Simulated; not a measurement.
C2H3BeN at 5 levels of theory: results, times and hardware

C2H3BeN (SMILES [C-]#[N+][Be][CH3]) has 7 atoms, and is taken here as neutral and with spin multiplicity 1. A geometry optimisation at the B3LYP-D4/def2-TZVPP level (154 basis functions) took 7.3 s, on 4 threads of an Intel Xeon Platinum 8375C (Ice Lake). Every run below took under ten seconds.

Neighbour distances at the start: C–N 1.19 Å, Be–N 1.54 Å, Be–C 1.66 Å, C–H 1.11 Å. Geometry optimisations, run with an electronic-structure code.

Method     Basis                       Energy (hartree)  Dipole (D)  Wall time  Hardware
PBE-D4     def2-SVP (66 functions)     −147.20207        3.00        1.5 s      2 threads, Intel Xeon 6975P-C (Granite Rapids)
r²SCAN-D4  def2-TZVPP (154 functions)  −147.48501        3.08        8.4 s      4 threads, Intel Xeon Platinum 8375C (Ice Lake)
HF         6-31G* (66 functions)       −146.60155        2.41        2.2 s      2 threads, Intel Xeon 6975P-C (Granite Rapids)
B3LYP-D4   def2-TZVPP (154 functions)  −147.59829        2.95        7.3 s      4 threads, Intel Xeon Platinum 8375C (Ice Lake)
PBE0-D4    def2-TZVPP (154 functions)  −147.38647        3.02        6.0 s      4 threads, Intel Xeon Platinum 8488C (Sapphire Rapids)

No ratio to PBE-D4/def2-SVP is drawn for r²SCAN-D4/def2-TZVPP, B3LYP-D4/def2-TZVPP or PBE0-D4/def2-TZVPP, since the runs differ in hardware and settings.

The B3LYP-D4/def2-TZVPP run was launched with:
    dft run input.yaml --threads 4 --pin off --max-ram 10240MiB --backend cpu --events-out ev --progress --plain --runs-dir out

Times are wall-clock times, each measured once on a shared host, where other jobs can slow it. The times of the program are those of a development build of December 2026. Unless noted, its times include a search for a lower state from other starts. The results hold for the settings shown, and need not be converged.
